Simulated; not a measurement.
C2H3AuOS at 3 levels of theory: results, times and hardware

C2H3AuOS has 8 atoms, and is taken here as neutral and with spin multiplicity 3, which need not be its ground state. A run at the PBE0-D4/def2-TZVP level (188 basis functions) took 21 s, on 2 threads of an AMD EPYC 7R43 (Zen 3). Every run below took under a minute.

Neighbour distances include: Au–S 2.29 Å, Au–C 1.93 Å, C–S 1.84 Å, C–O 1.15 Å. Single points, run with an electronic-structure code. Settings: def2-TZVP (188 functions); unrestricted; no search from other starts; core potential. Each one ran with 2 threads of an AMD EPYC 7R43 (Zen 3).

Method     Energy (hartree)  Wall time  Notes
PBE-D4     −686.89107        6.5 s      started from an earlier run
r²SCAN-D4  −687.13979        14 s       started from an earlier run
PBE0-D4    −686.86695        21 s

No ratio to PBE-D4 is drawn for r²SCAN-D4 or PBE0-D4, because of different settings or a start from an earlier run.

The PBE0-D4 run was launched with:
    dft run in.yaml --threads 2 --pin off --events-out ev --progress --plain --max-ram 4352MiB

Times are wall-clock times, each measured once on a shared host, where other jobs can slow it. The program was a development build of December 2026, and later builds may differ in speed. The results hold for the settings shown, and need not be converged.
